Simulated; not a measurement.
How long does PBE0 take for Na3O2?

Na3O2 has 5 atoms, and is taken here with a charge of +1 and with spin multiplicity 1. A run at the PBE0-D4/def2-TZVP level (158 basis functions) took 1.6 s, on 4 threads of an Arm Neoverse V2, building on an earlier run. Every run below took under ten seconds.

Neighbour distances: Na–Na 3.51 Å, Na–O 2.18 Å, O–O 1.59 Å. Single points, computed with an electronic-structure code. Settings: def2-TZVP (158 functions); no search from other starts; started from an earlier run. Each run used 4 threads of an Arm Neoverse V2.

Method   Energy (hartree)  HOMO–LUMO gap (eV)  Wall time
PBE-D4   −636.75777        2.34                1.2 s
PBE0-D4  −636.78531        4.54                1.6 s

No ratio is drawn from the two times, because of a start from an earlier run.

The PBE0-D4 run was launched with:
    dft run in.yaml --threads 4 --pin off --events-out ev --progress --plain --max-ram 3916MiB

Times are wall-clock times, each measured once on a shared host, where other jobs can slow it. The program was a development build of December 2026, and later builds may differ in speed. The results hold for the settings shown, and need not be converged.
